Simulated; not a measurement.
# NaLa35O54 at 2 levels of theory: results, times and hardware

The system is a supercell of composition NaLa35O54. A run at the r²SCAN level (90 atoms, 1×1×1 k mesh) finished in 79 s, on 8 threads of an Intel Xeon at 2.5 GHz (Skylake/Cascade Lake). Every run below took under five minutes.

Cell: 90 atoms, edges of 11.822, 11.822 and 12.376 Å, angles of 90°, 90° and 120°, 16.64 Å³ per atom. Single points with forces, run with an electronic-structure code. Settings: a 1×1×1 k mesh; no spin polarisation.

| Method | Basis | Gap (eV) | Largest force (eV/Å) | Wall time | Hardware | Notes |
| --- | --- | --- | --- | --- | --- | --- |
| PBE | PAW (an earlier set), 420 eV | none | 0.017 | 7.0 s | 1 × NVIDIA H100 + 4 threads, AMD EPYC 7R13 (Zen 3) | started from an earlier run |
| r²SCAN | PAW (an earlier set), 500 eV | none | 0.044 | 79 s | 8 threads, Intel Xeon at 2.5 GHz (Skylake/Cascade Lake) |  |
| r²SCAN | PAW (an earlier set), 500 eV | none | 0.044 | 11 s | 1 × NVIDIA H100 + 4 threads, AMD EPYC 7R13 (Zen 3) |  |

No ratio to PBE is drawn for r²SCAN (CPU) or r²SCAN (GPU), since the runs differ in hardware or settings.

The r²SCAN (CPU) run was launched with `dft run input.yaml --threads 8 --pin off --max-ram 19783MiB --backend cpu --events-out ev --progress --plain --runs-dir out`.

Each time is the wall time of a single run on a host shared with other jobs, which makes it rough. Other jobs may have used the GPU too. The times of the program are those of a development build of December 2026. The 1×1×1 mesh is coarse, and a denser one would cost more. The results hold for the settings shown, and need not be converged.
